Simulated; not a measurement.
The cost of calculations on GaAsH3F3

GaAsH3F3 (SMILES F[As+](F)(F)[GaH3-]) has 8 atoms, and is taken here as neutral and with spin multiplicity 1. A run at the r²SCAN-D4/def2-SVP level (121 basis functions) took 2.4 s, on 2 threads of an Arm Neoverse V2.

Neighbour distances: Ga–As 2.88 Å, As–F 1.72 Å, Ga–H 1.57 Å. Single points, run with an electronic-structure code. Each run used 2 threads of an Arm Neoverse V2.

Method     Basis                     Energy (hartree)  HOMO–LUMO gap (eV)  Wall time  Notes
r²SCAN-D4  def2-SVP (121 functions)  −4461.19664       5.71                2.4 s      no search from other starts
HF         STO-3G (54 functions)     −4405.98868       –                   0.38 s

No ratio is drawn from the two times, since the runs differ in settings.

The r²SCAN-D4/def2-SVP run was launched with:
    dft run input.yaml --threads 2 --pin off --max-ram 5220MiB --events-out events.jsonl --progress --plain --runs-dir runs

Times are wall-clock times, each measured once on a host shared with other jobs, which makes it rough. The times of the program are those of a development build of December 2026. Unless noted, its times include a search for a lower state from other starts. Results belong to these settings; their convergence is not shown here.
